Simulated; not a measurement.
# How long does B3LYP take for AlSiNH6O?

AlSiNH6O has 10 atoms, and is taken here with a charge of −1 and with spin multiplicity 2. A run at the B3LYP/def2-SVP level (94 basis functions) took 5.7 s, on 1 thread of an Arm Neoverse V1. Every run below took under ten seconds.

Neighbour distances include: Si–O 1.70 Å, Si–N 1.69 Å, Al–N 1.92 Å, Si–H 1.50 to 1.52 Å. Single points, computed with an electronic-structure code. Settings: def2-SVP (94 functions); unrestricted. Hardware for each run: 1 thread of an Arm Neoverse V1.
- PBE: 4.2 s; energy −664.86675 hartree
- B3LYP: 5.7 s; energy −665.36059 hartree

No cost ratio is given, because of searches for a lower state.

The B3LYP run was launched with `dft run input.yaml --threads 1 --pin off --max-ram 3480MiB --events-out events.jsonl --progress --plain --runs-dir runs`.

Each time is the wall time of a single run on a host shared with other jobs, which makes it rough. The program was a development build of December 2026, and later builds may differ in speed. Unless noted, its times include a search for a lower state from other starts. Results belong to these settings; their convergence is not shown here.
